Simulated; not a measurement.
# How long does RPA@PBE take for Ga6N6?

Ga6N6 has 12 atoms, and is taken here as neutral and with spin multiplicity 1. A run at the RPA@PBE/def2-SVP level (276 basis functions) needed 29 s, on 4 threads of an Arm Neoverse V2, building on an earlier run.

Neighbour distances: Ga–Ga 2.60 to 3.01 Å, Ga–N 1.91 to 2.04 Å. Single points, run with an electronic-structure code. Each one ran with 4 threads of an Arm Neoverse V2.

| Method | Basis | Energy (hartree) | Correlation energy (hartree) | HOMO–LUMO gap (eV) | Wall time | Notes |
| --- | --- | --- | --- | --- | --- | --- |
| PBE-D4 | def2-SVP (276 functions) | −11873.88293 | – | 0.46 | 7.5 s | no search from other starts; started from an earlier run |
| r²SCAN-D4 | def2-SVP (276 functions) | −11875.73723 | – | 0.79 | 18 s | no search from other starts; started from an earlier run |
| PBE0-D4 | def2-SVP (276 functions) | −11874.06816 | – | 2.35 | 23 s | no search from other starts; started from an earlier run; also forces |
| PBE-QIDH | 6-31G (216 functions) | −11871.43854 | – | – | 1.8 min | 60 frozen orbitals; also forces |
| MP2 | def2-SVP (276 functions) | −11866.63880 | −2.31325 | – | 23 s | 60 frozen orbitals; no search from other starts; started from an earlier run |
| RPA@PBE | def2-SVP (276 functions) | −11867.31791 | −3.24369 | – | 29 s | 60 frozen orbitals; no search from other starts; started from an earlier run |

No ratio to PBE-D4/def2-SVP is drawn for the higher levels, because of different settings or a start from an earlier run.

The RPA@PBE/def2-SVP run was launched with `dft run in.yaml --threads 4 --pin off --events-out ev --progress --plain --max-ram 6963MiB`.

Each time is the wall time of a single run on a host shared with other jobs, which makes it rough. The times of the program are those of a development build of December 2026. Unless noted, its times include a search for a lower state from other starts. Results belong to these settings; their convergence is not shown here.
